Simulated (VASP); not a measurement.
# Timings for Ta4In: PBE and r²SCAN

The system is a crystal of composition Ta4In. A run at the r²SCAN level (5 atoms, 10×10×10 k mesh) took 28 min in VASP, with 1 MPI rank on an AMD EPYC (Zen 5).

Cell: 5 atoms, space group I4/m, edges of 5.509 Å, angles of 95.8°, 95.8° and 143°, 19.10 Å³ per atom. Single points with forces and stress, computed with VASP 6.6.1. Settings: a 10×10×10 k mesh; no spin polarisation.

| Method | Basis | Gap (eV) | Pressure (GPa) | Largest force (eV/Å) | Wall time | Hardware | Notes |
| --- | --- | --- | --- | --- | --- | --- | --- |
| PBE | PAW (In_d, Ta_pv), 520 eV | none | 0.0 | 0.008 | 16 min | 1 MPI rank, Intel Xeon Platinum 8259CL (Cascade Lake) |  |
| r²SCAN | PAW (In_d, Ta_pv), 550 eV | none | −2.3 | 0.030 | 28 min | 1 MPI rank, AMD EPYC (Zen 5) | also fields on a grid |

No cost ratio is given, since the runs differ in hardware and settings. The time of r²SCAN includes a first step with PBE, which took 6.6 min.

Each step of the r²SCAN run was launched with `mpirun -np 1 vasp_std > vasp.out`.

Each time is the wall time of a single run on a shared host, where other jobs can slow it. Results belong to these settings; their convergence is not shown here.
